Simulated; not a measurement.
# The cost of calculations on BSiH3F2

BSiH3F2 (SMILES F[BH-](F)[SiH2+]) has 7 atoms, and is taken here as neutral and with spin multiplicity 1. A run at the r²SCAN-D4/def2-SVP level (75 basis functions) needed 2.7 s, on 1 thread of an Intel Xeon at 2.5 GHz (Skylake/Cascade Lake).

Neighbour distances: B–Si 2.00 Å, B–F 1.36 to 1.44 Å, Si–H 1.47 Å, B–H 1.18 Å. Single points, run with an electronic-structure code. Hardware for each run: 1 thread of an Intel Xeon at 2.5 GHz (Skylake/Cascade Lake).
- r²SCAN-D4 (def2-SVP, 75 functions; no search from other starts): 2.7 s; energy −515.46117 hartree, HOMO–LUMO gap 2.90 eV
- HF (STO-3G, 27 functions): 0.37 s; energy −507.80041 hartree

No cost ratio is given, since the runs differ in settings.

The r²SCAN-D4/def2-SVP run was launched with `dft run input.yaml --threads 1 --pin off --max-ram 2610MiB --events-out events.jsonl --progress --plain --runs-dir runs`.

Times are wall-clock times, each measured once on a host shared with other jobs, which makes it rough. The times of the program are those of a development build of December 2026. Unless noted, its times include a search for a lower state from other starts. Results belong to these settings; their convergence is not shown here.
